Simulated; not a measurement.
# What HF and r²SCAN cost for CH6GaNSn

CH6GaNSn has 10 atoms, and is taken here as neutral and with spin multiplicity 1. A run at the r²SCAN-D4/def2-SVP level (116 basis functions) took 1.3 s, on 2 threads of an Intel Xeon 6975P-C (Granite Rapids).

Neighbour distances include: Sn–C 2.31 Å, Ga–N 2.26 Å, C–N 1.48 Å, Sn–H 1.80 to 1.98 Å. Single points, computed with an electronic-structure code. Each run used 2 threads of an Intel Xeon 6975P-C (Granite Rapids).

| Method | Basis | Energy (hartree) | HOMO–LUMO gap (eV) | Wall time | Notes |
| --- | --- | --- | --- | --- | --- |
| r²SCAN-D4 | def2-SVP (116 functions) | −2235.28213 | 2.19 | 1.3 s | no search from other starts; core potential |
| HF | STO-3G (61 functions) | −7958.67109 | – | 2.4 s |  |

No cost ratio is given, since the runs differ in settings.

The r²SCAN-D4/def2-SVP run was launched with `dft run input.yaml --threads 2 --pin off --max-ram 4350MiB --events-out events.jsonl --progress --plain --runs-dir runs`.

Each time is the wall time of a single run on a shared host, where other jobs can slow it. The program was a development build of December 2026, and later builds may differ in speed. Unless noted, its times include a search for a lower state from other starts. The results hold for the settings shown, and need not be converged.
